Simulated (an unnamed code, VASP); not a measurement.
# What r²SCAN cost for CaH4

The system is a periodic cell of composition CaH4. A run at the r²SCAN level (40 atoms, 5×5×5 k mesh) took 26 s in the unnamed code, on 4 threads of an AMD EPYC 7R43 (Zen 3).

Cell: 40 atoms, space group I4/mmm, edges of 7.261 Å, angles of 124.9°, 124.9° and 81.7°, 6.19 Å³ per atom. Single point with forces and stress, computed with the unnamed code. Settings: plane waves to 600 eV with PAW; a 5×5×5 k mesh; no spin polarisation. r²SCAN took 26 s on 4 threads of an AMD EPYC 7R43 (Zen 3). Result: gap 1.28 eV, pressure 25.0 GPa.

Another cell: 40 atoms, space group I4/mmm, edges of 7.267 Å, angles of 125.2°, 125.2° and 81.2°, 6.17 Å³ per atom. Single point with forces, stress and fields on a grid, run with VASP 6.6.1. Settings: plane waves to 500 eV with PAW (Ca_sv, H); a 5×5×5 k mesh; no spin polarisation; PBE, with 1 MPI rank on an AMD EPYC (Zen 5). Result: gap 0.66 eV, pressure 25.1 GPa.

The r²SCAN run was launched with `dft run input.yaml --threads 4 --pin off --max-ram 10240MiB --backend cpu --events-out ev --progress --plain --runs-dir out`.

Times are wall-clock times, each measured once on a shared host, where other jobs can slow it. The unnamed code was a development build of December 2026, and later builds may differ in speed. Gaps are read on the k mesh, which can miss the band edges. Results belong to these settings; their convergence is not shown here.
